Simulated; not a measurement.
CH6GeN at 2 levels of theory: results, times and hardware

CH6GeN (SMILES [CH2][NH][GeH3]) has 9 atoms, and is taken here as neutral and with spin multiplicity 2. A run at the r²SCAN-D4/def2-SVP level (90 basis functions) took 4.5 s, on 2 threads of an Arm Neoverse N1. Every run below took under ten seconds.

Neighbour distances include: Ge–N 1.82 Å, C–N 1.39 Å, Ge–H 1.49 to 1.50 Å, N–H 1.01 Å. Single points, computed with an electronic-structure code. Settings: unrestricted. Each run used 2 threads of an Arm Neoverse N1.

Method     Basis                    Energy (hartree)  Wall time  Notes
r²SCAN-D4  def2-SVP (90 functions)  −2173.00781       4.5 s      no search from other starts
HF         STO-3G (34 functions)    −2146.35717       0.28 s

No cost ratio is given, since the runs differ in settings.

The r²SCAN-D4/def2-SVP run was launched with:
    dft run input.yaml --threads 2 --pin off --max-ram 4350MiB --events-out events.jsonl --progress --plain --runs-dir runs

Each time is the wall time of a single run on a host shared with other jobs, which makes it rough. The program was a development build of December 2026, and later builds may differ in speed. Unless noted, its times include a search for a lower state from other starts. The results hold for the settings shown, and need not be converged.
